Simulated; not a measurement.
How long does CCSD(T) take for As2Se3?

As2Se3 has 5 atoms, and is taken here as neutral and with spin multiplicity 1. A run at the CCSD(T)/def2-SVP level (160 basis functions) took 63 s, on 4 threads of an Arm Neoverse V1, building on an earlier run.

Neighbour distances: Se–Se 2.39 Å, As–Se 2.40 to 2.45 Å, As–As 2.49 Å. Single points, run with an electronic-structure code. Settings: no search from other starts. Each one ran with 4 threads of an Arm Neoverse V1.

Method      Basis                      Energy (hartree)  Correlation energy (hartree)  HOMO–LUMO gap (eV)  Dipole (D)  Wall time  Notes
PBE-D4      def2-TZVP (240 functions)  −11674.82535      –                             1.68                –           3.6 s      started from an earlier run
r²SCAN-D4   def2-TZVP (240 functions)  −11676.49671      –                             1.96                –           9.0 s      started from an earlier run
HF          6-31G (135 functions)      −11666.16526      –                             8.44                –           2.7 s
BHLYP-D4    def2-TZVP (240 functions)  −11676.47342      –                             5.14                –           11 s       started from an earlier run
PBE0-D4     def2-TZVP (240 functions)  −11675.16203      –                             3.43                1.29        14 s       started from an earlier run; also forces
r²SCAN0-D4  def2-TZVP (240 functions)  −11676.43741      –                             3.58                –           15 s       started from an earlier run
MP2         def2-TZVP (240 functions)  −11669.34730      −1.32205                      –                   –           13 s       45 frozen orbitals; started from an earlier run
RPA@PBE     def2-TZVP (240 functions)  −11669.84826      −1.92943                      –                   –           9.0 s      45 frozen orbitals; started from an earlier run
CCSD(T)     def2-SVP (160 functions)   −11667.75025      −1.18680                      –                   –           63 s       45 frozen orbitals; started from an earlier run

No ratio to PBE-D4/def2-TZVP is drawn for the higher levels, because of different settings or a start from an earlier run.

The CCSD(T)/def2-SVP run was launched with:
    dft run in.yaml --threads 4 --pin off --events-out ev --progress --plain --max-ram 4787MiB

Times are wall-clock times, each measured once on a shared host, where other jobs can slow it. The times of the program are those of a development build of December 2026. The results hold for the settings shown, and need not be converged.
